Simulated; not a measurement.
# Timings for SiH2OCl: HF and r²SCAN

SiH2OCl has 5 atoms, and is taken here with a charge of +1 and with spin multiplicity 1. A run at the r²SCAN-D4/def2-SVP level (60 basis functions) took 0.40 s, on 2 threads of an Intel Xeon 6975P-C (Granite Rapids). Every run below took under ten seconds.

Neighbour distances: Si–O 1.53 Å, Cl–H 1.29 Å, O–H 1.04 Å. No bond of normal length joins HCl and SiHO, which come within 1.86 Å. Single points, run with an electronic-structure code. Each run used 2 threads of an Intel Xeon 6975P-C (Granite Rapids).
- r²SCAN-D4 (def2-SVP, 60 functions; no search from other starts): 0.40 s; energy −825.45668 hartree, HOMO–LUMO gap 4.47 eV
- HF (STO-3G, 25 functions): 0.06 s; energy −814.99151 hartree

No cost ratio is given, since the runs differ in settings.

The r²SCAN-D4/def2-SVP run was launched with `dft run input.yaml --threads 2 --pin off --max-ram 4350MiB --events-out events.jsonl --progress --plain --runs-dir runs`.

Each time is the wall time of a single run on a shared host, where other jobs can slow it. The program was a development build of December 2026, and later builds may differ in speed. Unless noted, its times include a search for a lower state from other starts. The results hold for the settings shown, and need not be converged.
